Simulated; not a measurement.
# C2H3NaS at 2 levels of theory: results, times and hardware

C2H3NaS has 7 atoms, and is taken here as neutral and with spin multiplicity 1. A geometry optimisation at the PBE0-D4/def2-TZVP level (149 basis functions) took 98 s, on 2 threads of an Arm Neoverse V2.

Neighbour distances at the start include: C–S 1.78 Å, Na–C 2.40 Å, C–C 1.32 Å, S–H 1.36 Å. Geometry optimisation, computed with an electronic-structure code. Settings: def2-TZVP (149 functions). PBE0-D4 took 98 s on 2 threads of an Arm Neoverse V2. Result: energy −638.14902 hartree, dipole 7.43 D.

Neighbour distances at the start include: C–S 1.79 Å, Na–C 2.27 Å, C–C 1.33 Å, S–H 1.34 Å. Geometry optimisation, computed with an electronic-structure code. Settings: def2-SVP (76 functions). PBE-D4 took 28 s on 2 threads of an Arm Neoverse V2. Result: energy −637.69037 hartree, dipole 4.26 D.

The PBE0-D4/def2-TZVP run was launched with `dft run in.yaml --threads 2 --pin off --events-out ev --progress --plain --max-ram 4352MiB`.

Each time is the wall time of a single run on a shared host, where other jobs can slow it. The program was a development build of December 2026, and later builds may differ in speed. Unless noted, its times include a search for a lower state from other starts. The results hold for the settings shown, and need not be converged.
